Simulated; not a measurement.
# Timings for CH7OSSi: HF and r²SCAN

CH7OSSi (SMILES C=[SH+].O[SiH3]) has 11 atoms, and is taken here with a charge of +1 and with spin multiplicity 1. A run at the r²SCAN-D4/def2-SVP level (99 basis functions) finished in 1.6 s, on 2 threads of an Arm Neoverse V1.

Neighbour distances include: C–S 1.61 Å, Si–O 1.69 Å, S–H 1.35 Å, Si–H 1.45 to 1.46 Å. No bond of normal length joins CH3S and SiH4O, which come within 2.29 Å. Single points, computed with an electronic-structure code. Each one ran with 2 threads of an Arm Neoverse V1.

| Method | Basis | Energy (hartree) | Wall time | Notes |
| --- | --- | --- | --- | --- |
| r²SCAN-D4 | def2-SVP (99 functions) | −804.49714 | 1.6 s | no search from other starts |
| HF | STO-3G (35 functions) | −793.83083 | 0.14 s |  |

No cost ratio is given, since the runs differ in settings.

The r²SCAN-D4/def2-SVP run was launched with `dft run input.yaml --threads 2 --pin off --max-ram 4350MiB --events-out events.jsonl --progress --plain --runs-dir runs`.

Times are wall-clock times, each measured once on a host shared with other jobs, which makes it rough. The times of the program are those of a development build of December 2026. Unless noted, its times include a search for a lower state from other starts. Results belong to these settings; their convergence is not shown here.
